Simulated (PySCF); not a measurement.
The cost of calculations on C6H9OPS

C6H9OPS (SMILES CP(C)(=O)c1cccs1) has 18 atoms, and is taken here as neutral and with spin multiplicity 1. An NMR calculation at the PBE0/pcSseg-1 level (212 basis functions) finished in 43 s in PySCF, on 1 thread of an Arm Neoverse V1. Every run below took under five minutes.

Neighbour distances include: P–O 1.50 Å, C–S 1.72 to 1.73 Å, C–P 1.81 to 1.82 Å, C–C 1.37 to 1.42 Å. NMR calculations, computed with PySCF 2.14.0 (with in-house routines). Settings: pcSseg-1 (212 functions); density fitting. Each run used 1 thread of an Arm Neoverse V1.

Method  Mean C shielding (ppm)  Mean H shielding (ppm)  HOMO–LUMO gap (eV)  Wall time  Notes
KT2     89.9                    27.77                   4.36                59 s
PBE0    83.4                    27.80                   6.21                43 s       also field gradients

No ratio is drawn from the two times, since the runs differ in settings.

Times are wall-clock times, each measured once on a host shared with other jobs, which makes it rough. Results belong to these settings; their convergence is not shown here.
